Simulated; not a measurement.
# Hf33O64 at 2 levels of theory: results, times and hardware

The system is a supercell of composition Hf33O64. A run at the HSE06 level (97 atoms, 1×1×1 shifted k mesh) finished in 56 s, on one NVIDIA GB200 GPU and 8 threads of an Arm Neoverse V2.

Cell: 97 atoms, edges of 10.192, 10.353 and 10.541 Å, angles of 90°, 99.6° and 90°, 11.31 Å³ per atom. Single points with forces, populations and analysis of states, run with an electronic-structure code. Settings: a 1×1×1 shifted k mesh; no spin polarisation; symmetry off. Each one ran with one NVIDIA GB200 GPU and 8 threads of an Arm Neoverse V2.
- r²SCAN (plane waves to 500 eV with PAW): 5.5 s; gap 1.14 eV, largest force 0.325 eV/Å
- HSE06 (plane waves to 420 eV with PAW): 56 s; gap 1.54 eV, largest force 0.488 eV/Å

No ratio is drawn from the two times, since the runs differ in settings.

The HSE06 run was launched with `dft run in.yaml --threads 8 --pin off --max-ram 118750MiB --runs-dir r --events-out ev --progress --plain --backend cuda --devices 0, --max-vram 170GiB`.

Times are wall-clock times, each measured once on a shared host, where other jobs can slow it. Other jobs may have used the GPU too. The program was a development build of December 2026, and later builds may differ in speed. Gaps lie between the cell's highest filled and lowest empty level on the k mesh. The results hold for the settings shown, and need not be converged.
